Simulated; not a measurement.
# The cost of calculations on C3H8F3NZr

C3H8F3NZr has 16 atoms, and is taken here as neutral and with spin multiplicity 3, which need not be its ground state. A run at the MP2/def2-TZVP level (305 basis functions) finished in 15 s, on 4 threads of an Arm Neoverse V2, building on an earlier run.

Neighbour distances include: Zr–F 1.93 to 1.95 Å, Zr–N 2.39 Å, C–N 1.43 to 1.44 Å, C–C 1.54 Å. Single points, computed with an electronic-structure code. Settings: unrestricted; no search from other starts. Hardware for each run: 4 threads of an Arm Neoverse V2.

| Method | Basis | Energy (hartree) | Correlation energy (hartree) | Wall time | Notes |
| --- | --- | --- | --- | --- | --- |
| PBE-D4 | def2-TZVP (305 functions) | −520.37159 | – | 8.0 s | core potential; started from an earlier run |
| r²SCAN-D4 | def2-TZVP (305 functions) | −520.66770 | – | 16 s | core potential; started from an earlier run |
| HF | STO-3G (70 functions) | −3968.20937 | – | 0.85 s |  |
| PBE0-D4 | def2-TZVP (305 functions) | −520.35859 | – | 19 s | core potential; started from an earlier run |
| PBE-QIDH | def2-TZVP (305 functions) | −520.20437 | – | 23 s | 7 frozen orbitals; core potential; started from an earlier run |
| MP2 | def2-TZVP (305 functions) | −519.70036 | −1.72758 | 15 s | 7 frozen orbitals; core potential; started from an earlier run |

No ratio to PBE-D4/def2-TZVP is drawn for the higher levels, because of a start from an earlier run.

The MP2/def2-TZVP run was launched with `dft run in.yaml --threads 4 --pin off --events-out ev --progress --plain --max-ram 4787MiB`.

Each time is the wall time of a single run on a shared host, where other jobs can slow it. The times of the program are those of a development build of December 2026. Results belong to these settings; their convergence is not shown here.
